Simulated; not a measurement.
# Timings for CH10AsBSi: HF and r²SCAN

CH10AsBSi (SMILES C[AsH2+][BH2-][SiH3]) has 14 atoms, and is taken here as neutral and with spin multiplicity 1. A run at the r²SCAN-D4/def2-SVP level (128 basis functions) needed 9.1 s, on 2 threads of an Intel Xeon at 2.5 GHz (Skylake/Cascade Lake).

Neighbour distances include: C–As 1.96 Å, B–As 2.04 Å, B–Si 1.98 Å, As–H 1.49 Å. Single points, run with an electronic-structure code. Hardware for each run: 2 threads of an Intel Xeon at 2.5 GHz (Skylake/Cascade Lake).

| Method | Basis | Energy (hartree) | Wall time | Notes |
| --- | --- | --- | --- | --- |
| r²SCAN-D4 | def2-SVP (128 functions) | −2593.81236 | 9.1 s | no search from other starts |
| HF | STO-3G (47 functions) | −2562.48226 | 2.4 s |  |

No ratio is drawn from the two times, since the runs differ in settings. A busy host probably lengthened the run of HF/STO-3G.

The r²SCAN-D4/def2-SVP run was launched with `dft run input.yaml --threads 2 --pin off --max-ram 4350MiB --events-out events.jsonl --progress --plain --runs-dir runs`.

Times are wall-clock times, each measured once on a host shared with other jobs, which makes it rough. The program was a development build of December 2026, and later builds may differ in speed. Unless noted, its times include a search for a lower state from other starts. Results belong to these settings; their convergence is not shown here.
